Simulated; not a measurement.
# C2MgN: results and run times by method

C2MgN has 4 atoms, and is taken here as neutral and with spin multiplicity 2. A run at the r²SCAN-D4/def2-SVP level (60 basis functions) took 1.4 s, on 1 thread of an Intel Xeon 6975P-C (Granite Rapids). Every run below took under ten seconds.

Neighbour distances: Mg–N 2.65 Å, Mg–C 2.05 Å, C–N 1.21 to 1.27 Å. Single points, computed with an electronic-structure code. Settings: unrestricted. Each one ran with 1 thread of an Intel Xeon 6975P-C (Granite Rapids).

| Method | Basis | Energy (hartree) | Wall time | Notes |
| --- | --- | --- | --- | --- |
| r²SCAN-D4 | def2-SVP (60 functions) | −330.58529 | 1.4 s | no search from other starts |
| HF | STO-3G (24 functions) | −325.47228 | 0.26 s |  |

No cost ratio is given, since the runs differ in settings. ⟨S²⟩ of the unrestricted determinant reaches 1.86, against 0.75 for a pure spin state.

The r²SCAN-D4/def2-SVP run was launched with `dft run input.yaml --threads 1 --pin off --max-ram 2610MiB --events-out events.jsonl --progress --plain --runs-dir runs`.

Each time is the wall time of a single run on a host shared with other jobs, which makes it rough. The program was a development build of December 2026, and later builds may differ in speed. Unless noted, its times include a search for a lower state from other starts. The results hold for the settings shown, and need not be converged.
